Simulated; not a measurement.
# The cost of calculations on C2H3AlGe

C2H3AlGe (SMILES [CH]1=[CH][Ge][AlH]1) has 7 atoms, and is taken here as neutral and with spin multiplicity 1. A run at the r²SCAN-D4/def2-SVP level (93 basis functions) took 1.5 s, on 2 threads of an Arm Neoverse V2. Every run below took under ten seconds.

Neighbour distances include: Al–Ge 2.51 Å, Ge–C 2.00 Å, Al–C 2.00 Å, C–C 1.36 Å. Single points, computed with an electronic-structure code. Hardware for each run: 2 threads of an Arm Neoverse V2.

| Method | Basis | Energy (hartree) | Wall time | Notes |
| --- | --- | --- | --- | --- |
| r²SCAN-D4 | def2-SVP (93 functions) | −2396.88890 | 1.5 s | no search from other starts |
| HF | STO-3G (40 functions) | −2367.19841 | 0.14 s |  |

No cost ratio is given, since the runs differ in settings.

The r²SCAN-D4/def2-SVP run was launched with `dft run input.yaml --threads 2 --pin off --max-ram 4350MiB --events-out events.jsonl --progress --plain --runs-dir runs`.

Each time is the wall time of a single run on a shared host, where other jobs can slow it. The times of the program are those of a development build of December 2026. Unless noted, its times include a search for a lower state from other starts. The results hold for the settings shown, and need not be converged.
